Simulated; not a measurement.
# GaSi: results and run times by method

GaSi has 2 atoms, and is taken here as neutral and with spin multiplicity 4, which need not be its ground state. A run at the full CI/cc-pVDZ level (45 basis functions) took 2.9 min, on 1 thread of an Arm Neoverse V1. Every run below took under five minutes.

Neighbour distances: Ga–Si 2.42 Å. The geometry need not be a minimum. Single points, computed with an electronic-structure code. Hardware for each run: 1 thread of an Arm Neoverse V1.

| Method | Basis | Energy (hartree) | Correlation energy (hartree) | Wall time | Notes |
| --- | --- | --- | --- | --- | --- |
| PBE | cc-pVDZ (45 functions) | −2213.80059 | – | 1.4 s | unrestricted |
| r²SCAN | cc-pVDZ (45 functions) | −2214.19191 | – | 3.7 s | unrestricted |
| HF | cc-pVDZ (45 functions) | −2212.09735 | – | 1.1 s | unrestricted |
| B3LYP | cc-pVDZ (45 functions) | −2214.30313 | – | 1.8 s | unrestricted |
| PBE0 | cc-pVDZ (45 functions) | −2213.86159 | – | 1.8 s | unrestricted |
| ωB97M-V | cc-pVDZ (45 functions) | −2214.10922 | – | 8.0 s | unrestricted |
| B2PLYP | cc-pVDZ (45 functions) | −2213.69278 | – | 2.5 s | 19 frozen orbitals; unrestricted |
| MP2 | 6-31G (42 functions) | −2212.04478 | −0.26979 | 1.2 s | no frozen orbitals; unrestricted |
| RPA@PBE | cc-pVDZ (45 functions) | −2212.28347 | −0.21093 | 1.6 s | 19 frozen orbitals; unrestricted |
| SC-NEVPT2(5,5) | cc-pVDZ (45 functions) | −2212.19637 | – | 2.5 s | frozen core; restricted open-shell |
| CCSD(T) | cc-pVDZ (45 functions) | −2212.22877 | −0.13142 | 2.6 s | 19 frozen orbitals; unrestricted |
| BCCD(T) | cc-pVDZ (45 functions) | −2212.24816 | −0.15081 | 3.6 s | 14 frozen orbitals; unrestricted |
| CCSDT(Q) | cc-pVDZ (45 functions) | −2212.23064 | −0.13328 | 9.0 s | 19 frozen orbitals; unrestricted |
| full CI | cc-pVDZ (45 functions) | −2212.23050 | – | 2.9 min | 19 frozen orbitals; restricted open-shell |

No ratio to PBE/cc-pVDZ is drawn for the higher levels, because of different settings or searches for a lower state. CCSDT(Q)/cc-pVDZ lies 1.87 millihartree below CCSD(T)/cc-pVDZ.

The full CI/cc-pVDZ run was launched with `dft run in.yaml --threads 1 --pin off --events-out ev --progress --plain --max-ram 2393MiB`.

Times are wall-clock times, each measured once on a shared host, where other jobs can slow it. The times of the program are those of a development build of December 2026. Unless noted, its times include a search for a lower state from other starts. The results hold for the settings shown, and need not be converged.
